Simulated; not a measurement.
# How long does r²SCAN take for IrO2?

The system is a crystal of composition IrO2. A run at the r²SCAN level (3 atoms, 12×12×8 k mesh) took 24 s, on 2 threads of an Arm Neoverse V2.

Cell: 3 atoms, space group P-3m1, edges of 3.148, 3.148 and 5.153 Å, angles of 90°, 90° and 120°, 14.74 Å³ per atom. Single points with forces and stress, run with an electronic-structure code. Settings: a 12×12×8 k mesh. Each one ran with 2 threads of an Arm Neoverse V2.

| Method | Basis | Gap (eV) | Pressure (GPa) | Largest force (eV/Å) | Net moment (μB) | Wall time | Notes |
| --- | --- | --- | --- | --- | --- | --- | --- |
| PBE | PAW, 420 eV | none | 0.0 | 0.015 | – | 2.8 s | no spin polarisation |
| r²SCAN | PAW, 500 eV | none | −4.7 | 0.207 | 0.48 | 24 s | spin-polarised; also populations and fields on a grid |

No cost ratio is given, since the runs differ in settings.

The r²SCAN run was launched with `dft run input.yaml --threads 2 --pin off --max-ram 2662MiB --backend cpu --events-out ev --progress --plain --runs-dir out`.

Times are wall-clock times, each measured once on a shared host, where other jobs can slow it. The times of the program are those of a development build of December 2026. With spin, its times can include a search for a lower state. The results hold for the settings shown, and need not be converged.
